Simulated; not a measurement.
# How long does r²SCANh take for C2H3FOSi?

C2H3FOSi has 8 atoms, and is taken here with a charge of +1 and with spin multiplicity 2. A run at the r²SCANh/def2-SVPD level (134 basis functions) took 12 s, on 2 threads of an Arm Neoverse V2. Every run below took under a minute.

Neighbour distances include: Si–O 1.63 Å, Si–C 1.79 to 1.81 Å, C–F 1.32 Å, C–C 1.34 Å. Single point with forces, computed with an electronic-structure code. Settings: 6-31G* (80 functions); unrestricted; density fitting; scalar-relativistic. PBE took 2.8 s on 2 threads of an Arm Neoverse V2. Result: energy −542.43516 hartree.

Another geometry was used too. Neighbour distances include: Si–O 1.70 Å, Si–C 1.71 to 1.84 Å, C–F 1.20 Å, C–C 1.36 Å. The geometry need not be a minimum. Single point, run with an electronic-structure code. Settings: def2-SVPD (134 functions); unrestricted; density fitting. r²SCANh took 12 s on 2 threads of an Arm Neoverse V2. Result: energy −541.68854 hartree.

The r²SCANh/def2-SVPD run was launched with `dft run in.yaml --threads 2 --pin off --events-out ev --progress --plain --max-ram 4352MiB`.

Each time is the wall time of a single run on a host shared with other jobs, which makes it rough. The program was a development build of December 2026, and later builds may differ in speed. Unless noted, its times include a search for a lower state from other starts. Results belong to these settings; their convergence is not shown here.
